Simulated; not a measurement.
# How long does RPA@PBE take for RePt5?

RePt5 has 6 atoms, and is taken here with a charge of +1 and with spin multiplicity 1. A run at the RPA@PBE/def2-TZVP level (240 basis functions) took 87 s, on 4 threads of an Arm Neoverse V2, building on an earlier run. Every run below took under five minutes.

Neighbour distances: Pt–Pt 2.47 to 2.65 Å, Re–Pt 2.30 to 2.40 Å. Single points, computed with an electronic-structure code. Settings: def2-TZVP (240 functions); no search from other starts; core potential; started from an earlier run. Each run used 4 threads of an Arm Neoverse V2.

| Method | Energy (hartree) | Correlation energy (hartree) | HOMO–LUMO gap (eV) | Wall time | Notes |
| --- | --- | --- | --- | --- | --- |
| PBE-D4 | −675.14233 | – | 0.08 | 7.5 s | also forces |
| revPBE-D4 | −675.38513 | – | 0.11 | 8.5 s |  |
| r²SCAN-D4 | −675.11641 | – | 0.29 | 15 s |  |
| PBE0-D4 | −674.71602 | – | 1.77 | 23 s |  |
| r²SCAN0-D4 | −674.64651 | – | 1.91 | 30 s |  |
| PBE-QIDH | −673.69820 | – | – | 25 s | no frozen orbitals |
| MP2 | −672.13989 | −2.98205 | – | 67 s | no frozen orbitals |
| RPA@PBE | −672.58590 | −3.63182 | – | 87 s | no frozen orbitals |

No ratio to PBE-D4 is drawn for the higher levels, since the runs differ in settings.

The RPA@PBE run was launched with `dft run in.yaml --threads 4 --pin off --events-out ev --progress --plain --max-ram 4787MiB`.

Times are wall-clock times, each measured once on a shared host, where other jobs can slow it. The program was a development build of December 2026, and later builds may differ in speed. Results belong to these settings; their convergence is not shown here.
